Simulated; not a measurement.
# What PBE and PBE0 cost for GdTiGe

The system is a crystal of composition GdTiGe. A run at the PBE0 level (6 atoms, 6×6×6 k mesh) needed 6.6 min, on 8 threads of an Arm Neoverse V1, building on an earlier run. Every run below took under ten minutes.

Starting cell: 6 atoms, space group I4/mmm, edges of 8.272 Å, angles of 151.5°, 151.5° and 40.8°, 21.49 Å³ per atom. Relaxations of cell and atoms, run with an electronic-structure code. Further output: populations. Settings: spin-polarised.

| Method | Basis | k mesh | Relaxed volume (Å³/atom) | Gap (eV) | Net moment (μB) | Wall time | Hardware |
| --- | --- | --- | --- | --- | --- | --- | --- |
| PBE | PAW, 420 eV | 10×10×10 | 21.60 | none | 17.52 | 8.7 min | 4 threads, Arm Neoverse N1 |
| PBEsol | PAW, 420 eV | 8×8×8 | 20.66 | none | 17.11 | 83 s | 8 threads, AMD EPYC 7R43 (Zen 3) |
| r²SCAN | PAW, 500 eV | 8×8×8 | 21.56 | none | 18.09 | 2.2 min | 8 threads, Arm Neoverse V1 |

No ratio to PBE is drawn for r²SCAN, since the runs differ in hardware and settings.

Another cell: 6 atoms, space group I4/mmm, edges of 8.299 Å, angles of 151.8°, 151.8° and 40.4°, 21.28 Å³ per atom. Single points with forces, stress, populations and fields on a grid, run with an electronic-structure code. Settings: plane waves to 420 eV with PAW; a 6×6×6 k mesh; spin-polarised. Hardware for each run: 8 threads of an Arm Neoverse V1.

| Method | Gap (eV) | Pressure (GPa) | Largest force (eV/Å) | Net moment (μB) | Wall time | Notes |
| --- | --- | --- | --- | --- | --- | --- |
| PBE | none | 1.3 | 0.035 | 17.49 | 20 s |  |
| PBE0 | none | 0.7 | 0.106 | 17.77 | 6.6 min | started from an earlier run; also DOS |

No ratio is drawn from the two times, since the runs differ in settings.

The PBE0 run was launched with `dft run input.yaml --threads 8 --pin off --max-ram 12288MiB --backend cpu --events-out ev --progress --plain --runs-dir out`.

Times are wall-clock times, each measured once on a shared host, where other jobs can slow it. The times of the program are those of a development build of December 2026. With spin, its times can include a search for a lower state. Some runs may not have reached the lowest state. Results belong to these settings; their convergence is not shown here.
